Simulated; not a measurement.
What r²SCAN and CCSD(T) cost for C7H5NS

C7H5NS (SMILES C#Cc1cncc(S)c1) has 14 atoms, and is taken here as neutral and with spin multiplicity 1. A run at the CCSD(T)/def2-SVP level (155 basis functions) took 94 s, on 2 threads of an Arm Neoverse V1. Every run below took under five minutes.

Neighbour distances include: C–S 1.78 Å, C–N 1.33 Å, C–C 1.21 to 1.43 Å, S–H 1.35 Å. Single points, run with an electronic-structure code. Each one ran with 2 threads of an Arm Neoverse V1.

Method   Basis                       Energy (hartree)  Correlation energy (hartree)  Wall time  Notes
MP2      def2-TZVPP (360 functions)  −721.46674        −1.44856                      28 s       13 frozen orbitals
CCSD(T)  def2-SVP (155 functions)    −720.80745        −1.28447                      94 s       13 frozen orbitals

No ratio is drawn from the two times, since the runs differ in settings.

Another geometry was used too. Neighbour distances include: C–S 1.76 Å, C–N 1.32 Å, C–C 1.20 to 1.41 Å, S–H 1.33 Å. Single point, run with an electronic-structure code. Settings: def2-SVP (155 functions); no search from other starts. r²SCAN-D4 took 5.1 s on 2 threads of an Arm Neoverse V1. Result: energy −722.04326 hartree, HOMO–LUMO gap 3.75 eV.

The CCSD(T)/def2-SVP run was launched with:
    dft run input.yaml --threads 2 --pin off --max-ram 5220MiB --events-out events.jsonl --progress --plain --runs-dir runs

Times are wall-clock times, each measured once on a host shared with other jobs, which makes it rough. The times of the program are those of a development build of December 2026. Unless noted, its times include a search for a lower state from other starts. The results hold for the settings shown, and need not be converged.
